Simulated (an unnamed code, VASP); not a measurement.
# Timings for TiO2: PBE, HSE06 and more

The system is a periodic cell of composition TiO2. A run at the HSE06 level (24 atoms, 1×1×1 shifted k mesh) took 35 s in the unnamed code, on 8 threads of an Intel Xeon at 2.5 GHz (Skylake/Cascade Lake).

Cell: 24 atoms, space group I4_1/amd, edges of 7.597, 7.597 and 5.545 Å, angles of 110°, 110° and 90°, 11.67 Å³ per atom. Single points with forces, computed with the unnamed code. Settings: no spin polarisation.

| Method | Basis | k mesh | Gap (eV) | Pressure (GPa) | Largest force (eV/Å) | Wall time | Hardware | Notes |
| --- | --- | --- | --- | --- | --- | --- | --- | --- |
| PBE | PAW (an earlier set), 420 eV | 1×1×1 | 2.20 | – | 0.228 | 2.9 s | 8 threads, AMD EPYC 7R43 (Zen 3) |  |
| r²SCAN | PAW (an earlier set), 500 eV | 1×1×1 shifted | 3.23 | −4.6 | 0.115 | 1.8 s | 8 threads, Arm Neoverse V1 | also stress |
| HSE06 | PAW (an earlier set), 420 eV | 1×1×1 shifted | 4.44 | −7.4 | 0.234 | 35 s | 8 threads, Intel Xeon at 2.5 GHz (Skylake/Cascade Lake) | also stress |
| PBE0 | PAW (an earlier set), 420 eV | 1×1×1 | 4.55 | −8.5 | 0.424 | 16 s | 8 threads, AMD EPYC 7R43 (Zen 3) | also stress |

No ratio to PBE is drawn for r²SCAN, HSE06 or PBE0, since the runs differ in hardware or settings. From PBE to PBE0 the gap goes from 2.20 to 4.55 eV.

The cell is the same as above. Single points with forces and stress, run with VASP 6.6.1. Settings: no spin polarisation.

| Method | Basis | k mesh | Pressure (GPa) | Largest force (eV/Å) | Hardware | Notes |
| --- | --- | --- | --- | --- | --- | --- |
| PBE | PAW (O, Ti_sv), 600 eV | 1×1×1 | −0.7 | 0.211 | 1 MPI rank, Intel Xeon Platinum 8481C (Sapphire Rapids) | also fields on a grid |
| r²SCAN | PAW (O, Ti_sv), 770 eV | 1×1×1 shifted | −3.4 | 0.101 | 1 MPI rank, Intel Xeon | symmetry off |
| r²SCANh | PAW (O, Ti_sv), 580 eV | 1×1×1 | −7.2 | 0.347 | 1 MPI rank, Intel Xeon Platinum 8481C (Sapphire Rapids) | PRECFOCK = Fast |

The HSE06 run was launched with `dft run input.yaml --threads 8 --pin off --max-ram 19783MiB --backend cpu --events-out ev --progress --plain --runs-dir out`.

Each time is the wall time of a single run on a shared host, where other jobs can slow it. The times of the unnamed code are those of a development build of December 2026. Gaps are read on the k mesh, which can miss the band edges. The 1×1×1 mesh is coarse, and a denser one would cost more. The results hold for the settings shown, and need not be converged.
